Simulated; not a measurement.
# C2H3BCl2O2 at 2 levels of theory: results, times and hardware

C2H3BCl2O2 has 10 atoms, and is taken here with a charge of +1 and with spin multiplicity 2. A run at the r²SCAN+rVV10/def2-mTZVPP level (174 basis functions) needed 31 s, on 4 threads of an Arm Neoverse V2. Every run below took under a minute.

Neighbour distances include: B–Cl 1.74 to 1.75 Å, C–O 1.19 to 1.38 Å, B–O 1.36 Å, C–C 1.49 Å. Single point with forces, run with an electronic-structure code. Settings: STO-3G (46 functions); unrestricted; no search from other starts. wPBEh took 1.1 s on 4 threads of an Arm Neoverse V2. Result: energy −1159.70546 hartree.

Another geometry was used too. Neighbour distances include: B–Cl 1.70 to 1.80 Å, C–O 1.12 to 1.48 Å, B–O 1.38 Å, C–C 1.33 Å. The geometry need not be a minimum. Single point, computed with an electronic-structure code. Settings: def2-mTZVPP (174 functions); unrestricted; density fitting. r²SCAN+rVV10 took 31 s on 4 threads of an Arm Neoverse V2. Result: energy −1173.24792 hartree.

The r²SCAN+rVV10/def2-mTZVPP run was launched with `dft run in.yaml --threads 4 --pin off --events-out ev --progress --plain --max-ram 11315MiB`.

Times are wall-clock times, each measured once on a host shared with other jobs, which makes it rough. The times of the program are those of a development build of December 2026. Unless noted, its times include a search for a lower state from other starts. Results belong to these settings; their convergence is not shown here.
